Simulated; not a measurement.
# Mo12S23O at 2 levels of theory: results, times and hardware

The system is a supercell of composition Mo12S23O. A run at the r²SCAN level (36 atoms, 3×4×2 k mesh) needed 3.0 min, on 4 threads of an Arm Neoverse V1. Every run below took under ten minutes.

Starting cell: 36 atoms, edges of 9.507, 6.338 and 12.324 Å, angles of 90°, 90° and 120°, 17.86 Å³ per atom. Relaxation of the atoms, run with an electronic-structure code. Further output: populations and field gradients. Settings: plane waves to 420 eV with PAW; a 3×4×2 k mesh; no spin polarisation. PBE took 5.4 min on 4 threads of an Arm Neoverse V1. Result: gap 0.88 eV.

Cell: 36 atoms, edges of 9.507, 6.338 and 12.324 Å, angles of 90°, 90° and 120°, 17.86 Å³ per atom. Its atoms' positions may differ from those above. Single point with forces, stress, populations and field gradients, run with an electronic-structure code. Settings: plane waves to 500 eV with PAW; a 3×4×2 k mesh; no spin polarisation. r²SCAN took 3.0 min on 4 threads of an Arm Neoverse V1. Result: gap 0.94 eV, pressure −0.1 GPa, largest force 0.247 eV/Å.

The r²SCAN run was launched with `dft run input.yaml --threads 4 --pin off --max-ram 8192MiB --backend cpu --events-out ev --progress --plain --runs-dir out`.

Times are wall-clock times, each measured once on a host shared with other jobs, which makes it rough. The program was a development build of December 2026, and later builds may differ in speed. Gaps lie between the cell's highest filled and lowest empty level on the k mesh. The results hold for the settings shown, and need not be converged.
